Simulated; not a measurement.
Timings for CH6GeO2: PBE, CCSD(T) and more

CH6GeO2 (SMILES C[O][GeH2][OH]) has 10 atoms, and is taken here as neutral and with spin multiplicity 1. A run at the CCSD(T)/cc-pVDZ level (99 basis functions) took 50 s, on 1 thread of an Arm Neoverse V1. Every run below took under a minute.

Neighbour distances include: Ge–O 1.76 to 1.78 Å, C–O 1.41 Å, Ge–H 1.53 to 1.54 Å, O–H 0.96 Å. Single points, computed with an electronic-structure code. Settings: cc-pVDZ (99 functions). Each one ran with 1 thread of an Arm Neoverse V1.

Method     Energy (hartree)  Correlation energy (hartree)  HOMO–LUMO gap (eV)  Wall time  Notes
BLYP       −2269.14714       –                             5.95                9.3 s
PBE        −2268.61599       –                             6.01                9.3 s
r²SCAN     −2269.04666       –                             6.83                19 s
HF         −2266.45276       –                             15.90               4.8 s
CAM-B3LYP  −2269.20198       –                             10.98               13 s
PBE0       −2268.68446       –                             8.58                11 s
ωB97X      −2269.15319       –                             13.14               38 s
B2PLYP     −2268.56667       –                             –                   18 s       12 frozen orbitals
MP2        −2267.09063       −0.63787                      –                   5.7 s      12 frozen orbitals
CCSD(T)    −2267.14585       −0.69309                      –                   50 s       12 frozen orbitals

At the same numerical settings on the same kind of machine, PBE0 took about 1.2 times as long as PBE, B2PLYP about 1.9 times and MP2 about 0.61 times. A ratio under one can come from fewer iterations or a quieter host. No ratio to PBE is drawn for CCSD(T), since the runs differ in settings. MP2 gives 92 % of the correlation energy of CCSD(T).

The CCSD(T) run was launched with:
    dft run molecule.yaml --threads 1 --pin off --max-ram 2610MiB --events-out events.jsonl --progress --plain --runs-dir runs

Times are wall-clock times, each measured once on a shared host, where other jobs can slow it. The program was a development build of December 2026, and later builds may differ in speed. Unless noted, its times include a search for a lower state from other starts. The results hold for the settings shown, and need not be converged.
